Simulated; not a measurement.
# How long does CCSD(T) take for C2H6O2?

C2H6O2 (SMILES C[OH+][CH]O) has 10 atoms, and is taken here with a charge of +1 and with spin multiplicity 2. A run at the CCSD(T)/def2-SVP level (86 basis functions) needed 14 s, on 2 threads of an Arm Neoverse V1. Every run below took under a minute.

Neighbour distances: C–O 1.32 to 1.51 Å, O–H 0.97 to 0.98 Å, C–H 1.09 to 1.10 Å. Single points, computed with an electronic-structure code. Settings: unrestricted. Each run used 2 threads of an Arm Neoverse V1.
- MP2 (def2-TZVPP, 208 functions; 4 frozen orbitals): 4.5 s; energy −229.49757 hartree, correlation energy −0.78249 hartree
- CCSD(T) (def2-SVP, 86 functions; 4 frozen orbitals): 14 s; energy −229.12137 hartree, correlation energy −0.67986 hartree

No cost ratio is given, since the runs differ in settings.

Another geometry was used too. Neighbour distances: C–O 1.31 to 1.46 Å, O–H 0.97 to 0.99 Å, C–H 1.08 to 1.09 Å. Single point, run with an electronic-structure code. Settings: def2-SVP (86 functions); unrestricted; no search from other starts. r²SCAN-D4 took 1.9 s on 2 threads of an Arm Neoverse V1. Result: energy −229.58912 hartree.

The CCSD(T)/def2-SVP run was launched with `dft run input.yaml --threads 2 --pin off --max-ram 4350MiB --events-out events.jsonl --progress --plain --runs-dir runs`.

Each time is the wall time of a single run on a host shared with other jobs, which makes it rough. The program was a development build of December 2026, and later builds may differ in speed. Unless noted, its times include a search for a lower state from other starts. Results belong to these settings; their convergence is not shown here.
